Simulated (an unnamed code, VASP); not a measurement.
# Zr17N8O15 at 2 levels of theory: results, times and hardware

The system is an interface cell of composition Zr17N8O15. A relaxation of the atoms at the r²SCAN+rVV10 level (40 atoms, 9×9×1 k mesh) finished in 33 s in the unnamed code, on one NVIDIA H100 GPU and 4 threads of an AMD EPYC 7R13 (Zen 3).

Starting cell: 40 atoms, edges of 6.220, 6.220 and 24.946 Å, angles of 90°, 90° and 120°. Relaxation of the atoms, run with the unnamed code. Settings: plane waves to 500 eV with PAW (an earlier set); a 9×9×1 k mesh; no spin polarisation. r²SCAN+rVV10 took 33 s on one NVIDIA H100 GPU and 4 threads of an AMD EPYC 7R13 (Zen 3). Result: no gap.

Another structure of this composition: 40 atoms, edges of 6.266, 6.266 and 26.060 Å, angles of 90°, 90° and 120°. Single point with forces and stress, computed with VASP 6.6.1. Settings: plane waves to 520 eV with PAW (N, O, Zr_sv); a 4×4×1 k mesh; no spin polarisation. PBE with 1 MPI rank on an Intel Xeon Platinum 8375C (Ice Lake). Result: no gap, largest force 0.058 eV/Å.

Each time is the wall time of a single run on a host shared with other jobs, which makes it rough. Other jobs may have used the GPU too. The times of the unnamed code are those of a development build of December 2026. Results belong to these settings; their convergence is not shown here.
